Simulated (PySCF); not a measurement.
# Timings for C4H8F2O2S: LDA, PBE0 and more

C4H8F2O2S (SMILES CC(C)(F)S(=O)(=O)CF) has 17 atoms, and is taken here as neutral and with spin multiplicity 1. An NMR calculation at the PBE0/pcSseg-1 level (200 basis functions) took 97 s in PySCF, on 1 thread of an AMD EPYC. Every run below took under five minutes.

Neighbour distances include: S–O 1.43 Å, C–S 1.86 to 1.87 Å, C–F 1.35 to 1.38 Å, C–C 1.51 Å. NMR calculations, run with PySCF 2.14.0 (with in-house routines). Settings: density fitting.

| Method | Basis | Mean C shielding (ppm) | Mean H shielding (ppm) | HOMO–LUMO gap (eV) | Wall time | Hardware | Notes |
| --- | --- | --- | --- | --- | --- | --- | --- |
| LDA | pcSseg-1 (200 functions) | 113.4 | 28.41 | 6.03 | 41 s | 1 thread, Arm Neoverse V1 | also field gradients |
| OLYP | pcseg-1 (170 functions) | 125.4 | 29.11 | 6.22 | 49 s | 1 thread, Arm Neoverse V1 | also field gradients |
| PBE0 | pcSseg-1 (200 functions) | 121.9 | 28.91 | 8.56 | 97 s | 1 thread, AMD EPYC | also fields on a grid |

No ratio to LDA/pcSseg-1 is drawn for PBE0/pcSseg-1, since the runs differ in hardware and settings.

Each time is the wall time of a single run on a shared host, where other jobs can slow it. Results belong to these settings; their convergence is not shown here.
